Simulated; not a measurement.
What MP2 and CCSD(T) cost for CH7BSiSn

CH7BSiSn has 11 atoms, and is taken here as neutral and with spin multiplicity 1. A run at the CCSD(T)/def2-SVP level (107 basis functions) needed 8.1 s, on 2 threads of an Arm Neoverse V2.

Neighbour distances include: Sn–Si 2.69 Å, Sn–C 2.26 Å, Si–C 1.86 Å, B–Si 1.99 Å. Single points, computed with an electronic-structure code. Settings: core potential. Each run used 2 threads of an Arm Neoverse V2.

Method   Basis                       Energy (hartree)  Correlation energy (hartree)  Wall time  Notes
MP2      def2-TZVPP (252 functions)  −569.63632        −0.75360                      6.0 s      11 frozen orbitals
CCSD(T)  def2-SVP (107 functions)    −569.23011        −0.53201                      8.1 s      11 frozen orbitals

No cost ratio is given, since the runs differ in settings.

The CCSD(T)/def2-SVP run was launched with:
    dft run input.yaml --threads 2 --pin off --max-ram 4350MiB --events-out events.jsonl --progress --plain --runs-dir runs

Each time is the wall time of a single run on a shared host, where other jobs can slow it. The times of the program are those of a development build of December 2026. Unless noted, its times include a search for a lower state from other starts. The results hold for the settings shown, and need not be converged.
